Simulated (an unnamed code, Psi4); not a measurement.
# How long does CCSD(T) take for CH4BS?

CH4BS (SMILES [BH]SC) has 7 atoms, and is taken here as neutral and with spin multiplicity 2. A run at the CCSD(T)/def2-TZVPP level (160 basis functions) needed 66 s in the unnamed code, on 2 threads of an Arm Neoverse V2.

Neighbour distances: C–S 1.87 Å, B–S 1.70 Å, C–H 1.08 Å, B–H 1.16 Å. Single points, computed with Psi4 1.11. Settings: unrestricted.

| Method | Basis | Energy (hartree) | Correlation energy (hartree) | Dipole (D) | Notes |
| --- | --- | --- | --- | --- | --- |
| BP86 | def2-TZVP (123 functions) | −463.56838 | – | 1.63 | also forces |
| HF | 3-21G (39 functions) | −460.02476 | – | 1.70 | also forces |
| B3LYP | cc-pVTZ (150 functions) | −463.55896 | – | 1.58 | also forces |
| HSE06 | def2-SVPD (99 functions) | −463.12305 | – | 1.61 | also forces |
| DSD-PBEPBE | cc-pVTZ (150 functions) | −463.08805 | – | – | 7 frozen orbitals; density fitting; density fitting for correlation |
| CCSD | def2-SVPD (99 functions) | −462.59705 | −0.40061 | – | 7 frozen orbitals |

No ratio to BP86/def2-TZVP is drawn for the higher levels, since the runs differ in hardware or settings.

Another geometry was used too. Neighbour distances: C–S 1.82 Å, B–S 1.72 Å, C–H 1.09 Å, B–H 1.19 Å. Single points, run with the unnamed code. Settings: def2-TZVPP (160 functions); unrestricted. Hardware for each run: 2 threads of an Arm Neoverse V2.

| Method | Energy (hartree) | Correlation energy (hartree) | Wall time | Notes |
| --- | --- | --- | --- | --- |
| PBE-D4 | −463.26304 | – | 2.5 s |  |
| r²SCAN-D4 | −463.46450 | – | 6.0 s |  |
| ωB97M-V | −463.46280 | – | 12 s |  |
| CCSD(T) | −462.89534 | −0.49217 | 66 s | 7 frozen orbitals |

No ratio to PBE-D4 is drawn for r²SCAN-D4, ωB97M-V or CCSD(T), because of different settings or searches for a lower state.

The CCSD(T)/def2-TZVPP run was launched with `dft run in.yaml --threads 2 --pin off --events-out ev --progress --plain --max-ram 4352MiB`.

Each time is the wall time of a single run on a host shared with other jobs, which makes it rough. The unnamed code was a development build of December 2026, and later builds may differ in speed. Unless noted, its times include a search for a lower state from other starts. The results hold for the settings shown, and need not be converged.
